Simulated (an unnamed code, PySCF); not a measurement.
# Timings for C6H11: PBE, CCSD(T) and more

C6H11 has 17 atoms, and is taken here as neutral and with spin multiplicity 2. A run at the CCSD(T)/def2-SVP level (139 basis functions) finished in 87 s in the unnamed code, on 4 threads of an Arm Neoverse V2, building on an earlier run.

Neighbour distances: C–C 1.49 to 1.54 Å, C–H 1.10 to 1.12 Å. Single points, run with the unnamed code. Settings: unrestricted; no search from other starts. Each one ran with 4 threads of an Arm Neoverse V2.

| Method | Basis | Energy (hartree) | Correlation energy (hartree) | Wall time | Notes |
| --- | --- | --- | --- | --- | --- |
| PBE-D4 | def2-TZVP (252 functions) | −234.97184 | – | 4.7 s | started from an earlier run |
| r²SCAN-D4 | def2-TZVP (252 functions) | −235.15092 | – | 8.5 s | started from an earlier run |
| HF | 6-31G (76 functions) | −233.48284 | – | 0.50 s |  |
| B3LYP-D4 | 6-31G (76 functions) | −235.17831 | – | 1.8 s |  |
| PBE0-D4 | def2-TZVP (252 functions) | −235.01574 | – | 7.0 s | started from an earlier run |
| r²SCAN0-D4 | def2-TZVP (252 functions) | −235.13628 | – | 11 s | started from an earlier run |
| PBE-QIDH | def2-TZVP (252 functions) | −234.96074 | – | 9.5 s | 6 frozen orbitals; started from an earlier run |
| MP2 | def2-TZVP (252 functions) | −234.62977 | −0.97196 | 6.0 s | 6 frozen orbitals; started from an earlier run |
| RPA@PBE | def2-TZVP (252 functions) | −235.23625 | −1.63571 | 9.5 s | 6 frozen orbitals; started from an earlier run |
| CCSD(T) | def2-SVP (139 functions) | −234.33887 | −0.92655 | 87 s | 6 frozen orbitals; started from an earlier run |

No ratio to PBE-D4/def2-TZVP is drawn for the higher levels, because of different settings or a start from an earlier run.

Another geometry was used too. Neighbour distances: C–C 1.49 to 1.53 Å, C–H 1.09 to 1.11 Å. Single points, run with PySCF 2.14.0 (with in-house routines). Settings: def2-TZVP (252 functions); unrestricted; density fitting. Each one ran with 1 thread of an Arm Neoverse N1.

| Method | Energy (hartree) | Dipole (D) |
| --- | --- | --- |
| PBE-D3(BJ) | −234.97272 | 0.24 |
| HSE06 | −235.02387 | 0.23 |

The CCSD(T)/def2-SVP run was launched with `dft run in.yaml --threads 4 --pin off --events-out ev --progress --plain --max-ram 4787MiB`.

Each time is the wall time of a single run on a shared host, where other jobs can slow it. The times of the unnamed code are those of a development build of December 2026. Results belong to these settings; their convergence is not shown here.
